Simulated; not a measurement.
# What PBE and CCSDT(Q) cost for CBGe

CBGe has 3 atoms, and is taken here with a charge of +1 and with spin multiplicity 3, which need not be its ground state. A run at the CCSDT(Q)/cc-pVTZ level (103 basis functions) needed 50 s, on one NVIDIA H100 GPU and 2 threads of an AMD EPYC 7R13 (Zen 3). Every run below took under a minute.

Neighbour distances: B–Ge 2.02 Å, B–C 1.40 Å. Single points, run with an electronic-structure code.

| Method | Basis | Energy (hartree) | Correlation energy (hartree) | Wall time | Hardware | Notes |
| --- | --- | --- | --- | --- | --- | --- |
| PBE | cc-pVTZ (103 functions) | −2139.05651 | – | 17 s | 1 × NVIDIA H100 + 2 threads, AMD EPYC 7R13 (Zen 3) | unrestricted |
| r²SCAN | cc-pVTZ (103 functions) | −2139.40811 | – | 8.5 s | 1 × NVIDIA H100 + 2 threads, AMD EPYC 7R13 (Zen 3) | unrestricted |
| HF | cc-pVTZ (103 functions) | −2137.51202 | – | 24 s | 1 thread, AMD EPYC 7R13 (Zen 3) | unrestricted |
| B3LYP | cc-pVTZ (103 functions) | −2139.50744 | – | 13 s | 1 × NVIDIA H100 + 2 threads, AMD EPYC 7R13 (Zen 3) | unrestricted |
| PBE0 | cc-pVTZ (103 functions) | −2139.10836 | – | 5.5 s | 1 × NVIDIA H100 + 2 threads, AMD EPYC 7R13 (Zen 3) | unrestricted |
| ωB97M-V | cc-pVTZ (103 functions) | −2139.31861 | – | 25 s | 1 × NVIDIA H100 + 2 threads, AMD EPYC 7R13 (Zen 3) | unrestricted |
| B2PLYP | cc-pVTZ (103 functions) | −2138.98460 | – | 13 s | 1 × NVIDIA H100 + 2 threads, AMD EPYC 7R13 (Zen 3) | 16 frozen orbitals; unrestricted |
| RPA@PBE | cc-pVTZ (103 functions) | −2137.91332 | −0.47453 | 19 s | 1 × NVIDIA H100 + 2 threads, AMD EPYC 7R13 (Zen 3) | 16 frozen orbitals; unrestricted |
| CCSD(T) | 6-31G (47 functions) | −2137.40219 | −0.29608 | 22 s | 1 thread, Arm Neoverse V1 | 11 frozen orbitals; unrestricted |
| CCSDT | STO-3G (28 functions) | −2113.23605 | −0.12777 | 24 s | 1 thread, Arm Neoverse V1 | 11 frozen orbitals; unrestricted; also forces |
| CCSDT(Q) | cc-pVTZ (103 functions) | −2137.77700 | −0.30039 | 50 s | 1 × NVIDIA H100 + 2 threads, AMD EPYC 7R13 (Zen 3) | 16 frozen orbitals; restricted open-shell |

No ratio to PBE/cc-pVTZ is drawn for the higher levels, because of different hardware or settings or searches for a lower state. ⟨S²⟩ of the unrestricted determinant reaches 2.77, against 2.00 for a pure spin state. The T1 diagnostic reaches 0.067, so coupled cluster is less dependable here than usual.

The CCSDT(Q)/cc-pVTZ run was launched with `dft run in.yaml --threads 2 --pin off --events-out ev --progress --plain --max-ram 24576MiB --backend cuda --devices 0, --max-vram 18GiB`.

Each time is the wall time of a single run on a shared host, where other jobs can slow it. Other jobs may have used the GPU too. The program was a development build of December 2026, and later builds may differ in speed. Unless noted, its times include a search for a lower state from other starts. Results belong to these settings; their convergence is not shown here.
